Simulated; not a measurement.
# Timings for AlPH6O3: HF and r²SCAN

AlPH6O3 has 11 atoms, and is taken here as neutral and with spin multiplicity 1. A run at the r²SCAN-D4/def2-SVP level (108 basis functions) finished in 1.1 s, on 2 threads of an Intel Xeon 6975P-C (Granite Rapids). Every run below took under ten seconds.

Neighbour distances include: Al–P 2.84 Å, P–O 1.50 to 1.56 Å, Al–O 1.83 Å, P–H 1.37 Å. Single points, computed with an electronic-structure code. Each run used 2 threads of an Intel Xeon 6975P-C (Granite Rapids).
- r²SCAN-D4 (def2-SVP, 108 functions; no search from other starts): 1.1 s; energy −812.60791 hartree, HOMO–LUMO gap 6.59 eV
- HF (STO-3G, 39 functions): 0.14 s; energy −800.83937 hartree

No cost ratio is given, since the runs differ in settings.

The r²SCAN-D4/def2-SVP run was launched with `dft run input.yaml --threads 2 --pin off --max-ram 5220MiB --events-out events.jsonl --progress --plain --runs-dir runs`.

Times are wall-clock times, each measured once on a shared host, where other jobs can slow it. The times of the program are those of a development build of December 2026. Unless noted, its times include a search for a lower state from other starts. The results hold for the settings shown, and need not be converged.
